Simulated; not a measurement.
# The cost of calculations on CH3BOSi

CH3BOSi (SMILES C#[Si]BO) has 7 atoms, and is taken here as neutral and with spin multiplicity 1. A run at the CCSD(T)/def2-TZVPP level (177 basis functions) finished in 11 s, on 2 threads of an AMD EPYC 9R45 (Zen 5). Every run below took under a minute.

Neighbour distances include: Si–C 1.63 Å, B–Si 2.01 Å, B–O 1.34 Å, O–H 0.96 Å. Single points, computed with an electronic-structure code. Settings: def2-TZVPP (177 functions). Hardware for each run: 2 threads of an AMD EPYC 9R45 (Zen 5).

| Method | Energy (hartree) | Correlation energy (hartree) | HOMO–LUMO gap (eV) | Wall time | Notes |
| --- | --- | --- | --- | --- | --- |
| PBE-D4 | −429.13377 | – | – | 0.65 s |  |
| r²SCAN-D4 | −429.34103 | – | – | 1.1 s |  |
| B3LYP-D4 | −429.48022 | – | – | 0.85 s |  |
| PBE0-D4 | −429.15624 | – | 4.33 | 0.80 s |  |
| ωB97M-V | −429.36762 | – | – | 2.5 s |  |
| CCSD(T) | −428.72069 | −0.67694 | – | 11 s | 8 frozen orbitals |

With matching settings and hardware, ωB97M-V took about 2.1 times as long as r²SCAN-D4, and CCSD(T) about 9.1 times. No ratio to r²SCAN-D4 is drawn for B3LYP-D4 or PBE0-D4, because of a very short run.

The CCSD(T) run was launched with `dft run in.yaml --threads 2 --pin off --events-out ev --progress --plain --max-ram 4352MiB`.

Each time is the wall time of a single run on a shared host, where other jobs can slow it. The times of the program are those of a development build of December 2026. Unless noted, its times include a search for a lower state from other starts. The results hold for the settings shown, and need not be converged.
